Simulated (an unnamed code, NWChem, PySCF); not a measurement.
# The cost of calculations on AlH2I

AlH2I (SMILES [AlH2][I]) has 4 atoms, and is taken here as neutral and with spin multiplicity 1.

Neighbour distances: Al–I 2.51 Å, Al–H 1.54 Å. Single points, computed with the unnamed code. Settings: STO-3G (38 functions). Each one ran with 1 thread of an Arm Neoverse V1.

| Method | Energy (hartree) | Correlation energy (hartree) | Wall time | Notes |
| --- | --- | --- | --- | --- |
| BLYP | −7093.41792 | – | 1.8 s |  |
| revPBE | −7093.16854 | – | 1.9 s |  |
| r²SCAN | −7093.74507 | – | 4.8 s |  |
| HF | −7090.92577 | – | 0.40 s |  |
| B3LYP | −7093.59877 | – | 1.9 s |  |
| HSE06 | −7093.21391 | – | 2.2 s |  |
| ωB97M-V | −7093.71985 | – | 23 s |  |
| B2PLYP | −7092.95011 | – | 2.7 s | 23 frozen orbitals |
| MP2 | −7090.95843 | −0.03266 | 0.46 s | 23 frozen orbitals |
| RPA@PBE | −7090.99843 | −0.08503 | 2.7 s | 23 frozen orbitals |
| CCSD(T) | −7090.97314 | −0.04737 | 0.52 s | 23 frozen orbitals |
| CCSDT | −7090.97336 | −0.04758 | 0.72 s | 23 frozen orbitals |
| CCSDT(Q) | −7090.97336 | −0.04759 | 0.79 s | 23 frozen orbitals |
| CCSDTQ | −7090.97336 | −0.04759 | 13 s | 23 frozen orbitals |
| full CI | −7090.97335 | – | 6.0 s | 23 frozen orbitals |

On like hardware and at like settings, B2PLYP took about 1.5 times as long as BLYP, RPA@PBE about 1.5 times and full CI about 3.3 times. No ratio to BLYP is drawn for some of the others, because of different settings or a very short run. CCSDTQ lies 0.22 millihartree below CCSD(T).

The geometry is the same as above. Single points, computed with PySCF 2.14.0. Settings: STO-6G (38 functions). Hardware for each run: 1 thread of an Arm Neoverse N1.

| Method | Energy (hartree) | Correlation energy (hartree) | HOMO–LUMO gap (eV) | Dipole (D) | Notes |
| --- | --- | --- | --- | --- | --- |
| PBE | −7129.89807 | – | 5.52 | 2.61 |  |
| r²SCAN | −7130.81590 | – | 6.21 | 2.67 |  |
| PBE0 | −7130.24396 | – | 7.82 | 2.83 |  |
| B2PLYP | −7129.95930 | – | – | – | 23 frozen orbitals |
| MP2 | −7127.86151 | −0.03218 | – | – | 23 frozen orbitals |
| CISD | −7127.87459 | −0.04525 | – | – | 23 frozen orbitals |
| CCSD(T) | −7127.87600 | −0.04666 | – | – | 23 frozen orbitals |
| CCSDT | −7127.87620 | −0.04686 | – | – | 23 frozen orbitals |

CCSDT lies 0.20 millihartree below CCSD(T).

The geometry is the same as above. Single points, run with NWChem 7.3.0. Each one ran with 1 thread of an Intel Xeon 6975P-C (Granite Rapids).

| Method | Basis | Energy (hartree) | Correlation energy (hartree) | HOMO–LUMO gap (eV) | Dipole (D) | Notes |
| --- | --- | --- | --- | --- | --- | --- |
| TPSS | def2-TZVP | −541.29909 | – | – | – | core potential; also forces |
| HF | def2-SVP (54 functions) | −539.70461 | – | 11.02 | 1.25 | core potential; also forces |
| PBE0 | 6-311G** (100 functions) | −7162.65906 | – | 5.78 | 1.09 | also forces |
| B2PLYP | def2-SVP (54 functions) | −540.88359 | – | – | – | 9 frozen orbitals; core potential |
| MP2 | 3-21G (48 functions) | −7129.14338 | −0.06215 | – | – | 23 frozen orbitals; also forces |
| CCSD(T) | def2-SVPD (75 functions) | −539.93139 | −0.22353 | – | – | 9 frozen orbitals; core potential |

No ratio to TPSS/def2-TZVP is drawn for the higher levels, since the runs differ in settings.

The CCSD(T)/def2-SVPD run was launched with `nwchem alh2i.nw > alh2i.out`.

Each time is the wall time of a single run on a host shared with other jobs, which makes it rough. The unnamed code was a development build of December 2026, and later builds may differ in speed. Unless noted, its times include a search for a lower state from other starts. The results hold for the settings shown, and need not be converged.
